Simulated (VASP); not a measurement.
# ZrRh3: results and run times by method

The system is a crystal of composition ZrRh3. A run at the HSE06 level (4 atoms, 3×3×3 k mesh) finished in 27 min in VASP, with 1 MPI rank on an AMD EPYC 7R13 (Zen 3).

Starting cell: 4 atoms, space group Pm-3m, edges of 3.931 Å, angles of 90°, 15.19 Å³ per atom. Relaxations of cell and atoms, run with VASP 6.6.1. Settings: no spin polarisation.
- LDA (plane waves to 600 eV with PAW (Rh_pv, Zr_sv); 5×5×5 mesh): 29 s with 1 MPI rank on an Intel Xeon 6975P-C (Granite Rapids); relaxed volume 14.60 Å³/atom, no gap
- PBEsol (plane waves to 600 eV with PAW (Rh_pv, Zr_sv); 11×11×11 mesh): 2.2 min with 1 MPI rank on an Intel Xeon; relaxed volume 14.88 Å³/atom, no gap
- r²SCAN (plane waves to 550 eV with PAW (Rh_pv, Zr_sv); 5×5×5 mesh): 7.6 min with 1 MPI rank on an AMD EPYC (Zen 3); relaxed volume 15.21 Å³/atom, no gap

No ratio to LDA is drawn for r²SCAN, since the runs differ in hardware and settings. The time of r²SCAN includes a first relaxation with PBE, which took 77 s.

Another cell: 4 atoms, space group Pm-3m, edges of 3.871 Å, angles of 90°, 14.50 Å³ per atom. Single point with fields on a grid, computed with VASP 6.6.1. Settings: plane waves to 400 eV with PAW (Rh_pv, Zr_sv); a 3×3×3 k mesh; no spin polarisation. HSE06 took 27 min with 1 MPI rank on an AMD EPYC 7R13 (Zen 3). Result: no gap, pressure 8.5 GPa.

The time of HSE06 includes a first step with PBE, which took 19 s.

Each step of the HSE06 run was launched with `mpirun -np 1 vasp_std > vasp.out`.

Each time is the wall time of a single run on a shared host, where other jobs can slow it. The 3×3×3 mesh is coarse, and a denser one would cost more. The results hold for the settings shown, and need not be converged.
